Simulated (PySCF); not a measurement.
# The cost of calculations on C4H8O3Se

C4H8O3Se (SMILES C[Se]CC(O)C(=O)O) has 16 atoms, and is taken here as neutral and with spin multiplicity 1. An NMR calculation at the B3LYP/pcSseg-1 level (200 basis functions) finished in 44 s in PySCF, on 1 thread of an Intel Xeon at 2.3 GHz. Every run below took under five minutes.

Neighbour distances include: C–Se 1.96 to 1.97 Å, C–O 1.20 to 1.40 Å, C–C 1.52 to 1.53 Å, O–H 0.97 Å. NMR calculations, run with PySCF 2.14.0 (with in-house routines). Settings: pcSseg-1 (200 functions); density fitting. Each one ran with 1 thread of an Intel Xeon at 2.3 GHz.

| Method | Mean C shielding (ppm) | Mean H shielding (ppm) | HOMO–LUMO gap (eV) | Wall time |
| --- | --- | --- | --- | --- |
| PBE | 104.3 | 28.52 | 3.57 | 64 s |
| B3LYP | 102.8 | 28.71 | 5.37 | 44 s |
| PBE0 | 109.5 | 28.59 | 5.91 | 47 s |

On like hardware and at like settings, PBE0 took about 0.72 times as long as PBE. A ratio under one can come from fewer iterations or a quieter host.

Times are wall-clock times, each measured once on a shared host, where other jobs can slow it. The results hold for the settings shown, and need not be converged.
